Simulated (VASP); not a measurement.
# CaBe2Al2: results and run times by method

The system is a crystal of composition CaBe2Al2. A run at the HSE06 level (5 atoms, 3×3×2 k mesh) took 4.6 min in VASP, with 1 MPI rank on an AMD EPYC (Zen 5). Every run below took under five minutes.

Cell: 5 atoms, space group I4/mmm, edges of 4.018, 4.018 and 5.901 Å, angles of 70.1°, 70.1° and 90°, 16.70 Å³ per atom. Single points with forces and stress, computed with VASP 6.6.1. Settings: no spin polarisation.

| Method | Basis | k mesh | Gap (eV) | Pressure (GPa) | Largest force (eV/Å) | Wall time | Hardware | Notes |
| --- | --- | --- | --- | --- | --- | --- | --- | --- |
| PBE | PAW (Al, Be, Ca_sv), 600 eV | 9×9×9 | none | −0.4 | 0.361 | 2.1 min | 1 MPI rank, Intel Xeon Platinum 8375C (Ice Lake) |  |
| HSE06 | PAW (Al, Be, Ca_sv), 520 eV | 3×3×2 | none | −1.0 | 0.278 | 4.6 min | 1 MPI rank, AMD EPYC (Zen 5) | symmetry off |

No ratio is drawn from the two times, since the runs differ in hardware and settings. The time of HSE06 includes a first step with PBE, which took 11 s.

Each step of the HSE06 run was launched with `mpirun -np 1 vasp_std > vasp.out`.

Times are wall-clock times, each measured once on a shared host, where other jobs can slow it. The 3×3×2 mesh is coarse, and a denser one would cost more. The results hold for the settings shown, and need not be converged.
